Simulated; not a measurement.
# The cost of calculations on C6H19N4Nb

C6H19N4Nb has 30 atoms, and is taken here as neutral and with spin multiplicity 1. A run at the CCSD(T)/def2-TZVPP level (632 basis functions) took 2.2 min, on one NVIDIA H100 GPU and 11 threads of an AMD EPYC 7R13 (Zen 3). Every run below took under five minutes.

Neighbour distances include: Nb–N 1.76 to 2.00 Å, Nb–C 2.98 Å, C–N 1.44 Å, N–H 1.01 Å. Single points, run with an electronic-structure code. Settings: core potential. Each run used one NVIDIA H100 GPU and 11 threads of an AMD EPYC 7R13 (Zen 3).

| Method | Basis | Energy (hartree) | Correlation energy (hartree) | HOMO–LUMO gap (eV) | Dipole (D) | Wall time | Notes |
| --- | --- | --- | --- | --- | --- | --- | --- |
| BLYP-D4 | def2-TZVPP (632 functions) | −516.16696 | – | 3.67 | – | 4.0 s |  |
| revPBE-D4 | def2-TZVPP (632 functions) | −516.33155 | – | 3.68 | – | 4.3 s |  |
| B97M-V | def2-TZVPP (632 functions) | −516.32283 | – | 4.14 | – | 4.5 s |  |
| r²SCAN-D4 | def2-TZVPP (632 functions) | −516.11335 | – | 4.04 | 1.35 | 5.5 s | also forces |
| HSE06-D4 | def2-TZVPP (632 functions) | −515.76792 | – | 4.89 | – | 4.3 s |  |
| PBE0-D4 | def2-TZVPP (632 functions) | −515.79655 | – | 5.65 | – | 4.2 s |  |
| r²SCANh-D4 | def2-TZVPP (632 functions) | −516.06809 | – | 4.79 | – | 4.5 s |  |
| PBE-QIDH | def2-TZVPP (632 functions) | −515.65783 | – | – | – | 6.0 s | 10 frozen orbitals |
| MP2 | def2-QZVPP (1221 functions) | −515.26794 | −2.57901 | – | – | 9.0 s | 10 frozen orbitals |
| RPA@PBE | def2-TZVPP (632 functions) | −516.33337 | −3.81268 | – | – | 9.0 s | 10 frozen orbitals |
| CCSD(T) | def2-TZVPP (632 functions) | −515.23536 | −2.57310 | – | – | 2.2 min | 10 frozen orbitals |

No ratio to BLYP-D4/def2-TZVPP is drawn for the higher levels, because of different settings or a GPU on a shared host.

The CCSD(T)/def2-TZVPP run was launched with `dft run in.yaml --threads 11 --pin off --events-out ev --progress --plain --max-ram 174080MiB --backend cuda --devices 0, --max-vram 75GiB`.

Each time is the wall time of a single run on a shared host, where other jobs can slow it. The program was a development build of December 2026, and later builds may differ in speed. Unless noted, its times include a search for a lower state from other starts. Results belong to these settings; their convergence is not shown here.
